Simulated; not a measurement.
# How long does r²SCAN take for Nb3Br8?

The system is a periodic cell of composition Nb3Br8. A relaxation of cell and atoms at the r²SCAN level (22 atoms, 4×4×4 k mesh) needed 2.7 min, on 6 threads of an Intel Xeon Platinum 8259CL (Cascade Lake). Every run below took under five minutes.

Starting cell: 22 atoms, space group R-3m, edges of 13.620 Å, angles of 30.1°, 25.64 Å³ per atom. Relaxations of cell and atoms, run with an electronic-structure code. Settings: no spin polarisation.

| Method | Basis | k mesh | Relaxed volume (Å³/atom) | Gap (eV) | Wall time | Hardware |
| --- | --- | --- | --- | --- | --- | --- |
| PBE-D3(BJ) | PAW, 420 eV | 6×6×6 | 25.24 | 0.06 | 2.7 min | 8 threads, Arm Neoverse V1 |
| PBEsol | PAW, 420 eV | 3×3×3 | 25.62 | 0.20 | 19 s | 8 threads, Intel Xeon Platinum 8259CL (Cascade Lake) |
| r²SCAN | PAW (an earlier set), 500 eV | 4×4×4 | 26.99 | 0.07 | 2.7 min | 6 threads, Intel Xeon Platinum 8259CL (Cascade Lake) |

No ratio to PBE-D3(BJ) is drawn for r²SCAN, since the runs differ in hardware and settings.

The r²SCAN run was launched with `dft run input.yaml --threads 6 --pin off --max-ram 14336MiB --backend cpu --events-out ev --progress --plain --runs-dir out`.

Times are wall-clock times, each measured once on a shared host, where other jobs can slow it. The program was a development build of December 2026, and later builds may differ in speed. Gaps are read on the k mesh, which can miss the band edges. The results hold for the settings shown, and need not be converged.
